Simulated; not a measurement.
# C20H12F6 at 2 levels of theory: results, times and hardware

C20H12F6 has 38 atoms, and is taken here with a charge of −1 and with spin multiplicity 2. A run at the PBE0-D4/def2-TZVP level (878 basis functions) needed 19 s, on one NVIDIA H100 GPU and 2 threads of an AMD EPYC 7R13 (Zen 3).

Neighbour distances: C–F 1.34 to 1.35 Å, C–C 1.39 to 1.50 Å, C–H 1.09 Å. Single points, run with an electronic-structure code. Settings: def2-TZVP (878 functions); unrestricted; no search from other starts; density fitting. Each one ran with one NVIDIA H100 GPU and 2 threads of an AMD EPYC 7R13 (Zen 3).

| Method | Energy (hartree) | Wall time | Notes |
| --- | --- | --- | --- |
| PBE-D4 | −1367.55405 | 16 s | started from an earlier run |
| PBE0-D4 | −1367.59828 | 19 s |  |

No cost ratio is given, since the runs differ in settings. The highest filled level lies above zero in at least one run, where the extra charge is then held only by the finite basis.

The PBE0-D4 run was launched with `dft run in.yaml --threads 2 --pin off --events-out ev --progress --plain --max-ram 32768MiB --backend cuda --devices 0, --max-vram 18GiB`.

Each time is the wall time of a single run on a shared host, where other jobs can slow it. Other jobs may have used the GPU too. The times of the program are those of a development build of December 2026. The results hold for the settings shown, and need not be converged.
